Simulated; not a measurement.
# Timings for C5H13Al: PBE, CCSD(T) and more

C5H13Al has 19 atoms, and is taken here as neutral and with spin multiplicity 1. A run at the CCSD(T)/def2-SVP level (153 basis functions) took 8.5 s, on one NVIDIA H100 GPU and 2 threads of an AMD EPYC 7R13 (Zen 3), building on an earlier run.

Neighbour distances: Al–C 1.96 to 1.97 Å, C–C 1.54 Å, C–H 1.10 to 1.11 Å. Single points, computed with an electronic-structure code. Settings: no search from other starts. Each run used one NVIDIA H100 GPU and 2 threads of an AMD EPYC 7R13 (Zen 3).

| Method | Basis | Energy (hartree) | Correlation energy (hartree) | HOMO–LUMO gap (eV) | Wall time | Notes |
| --- | --- | --- | --- | --- | --- | --- |
| LDA | def2-TZVP (270 functions) | −437.90031 | – | 4.13 | 4.4 s | started from an earlier run |
| PBE-D4 | def2-TZVP (270 functions) | −440.45250 | – | 4.31 | 7.0 s | started from an earlier run |
| r²SCAN-D4 | def2-TZVP (270 functions) | −440.71663 | – | 4.86 | 10 s | started from an earlier run |
| HF | STO-3G (47 functions) | −433.67791 | – | 16.90 | 4.0 s |  |
| BHLYP-D4 | def2-TZVP (270 functions) | −440.75495 | – | 8.23 | 5.5 s | started from an earlier run |
| PBE0-D4 | def2-TZVP (270 functions) | −440.51600 | – | 6.32 | 8.5 s | started from an earlier run |
| MP2 | def2-TZVP (270 functions) | −439.84024 | −0.93555 | – | 8.0 s | 10 frozen orbitals; started from an earlier run |
| RPA@PBE | def2-TZVP (270 functions) | −440.45503 | −1.60704 | – | 9.5 s | 10 frozen orbitals; started from an earlier run |
| CCSD(T) | def2-SVP (153 functions) | −439.51382 | −0.90248 | – | 8.5 s | 10 frozen orbitals; started from an earlier run |

No ratio to PBE-D4/def2-TZVP is drawn for the higher levels, because of different settings or a start from an earlier run.

The CCSD(T)/def2-SVP run was launched with `dft run in.yaml --threads 2 --pin off --events-out ev --progress --plain --max-ram 32768MiB --backend cuda --devices 0, --max-vram 18GiB`.

Times are wall-clock times, each measured once on a shared host, where other jobs can slow it. Other jobs may have used the GPU too. The times of the program are those of a development build of December 2026. Results belong to these settings; their convergence is not shown here.
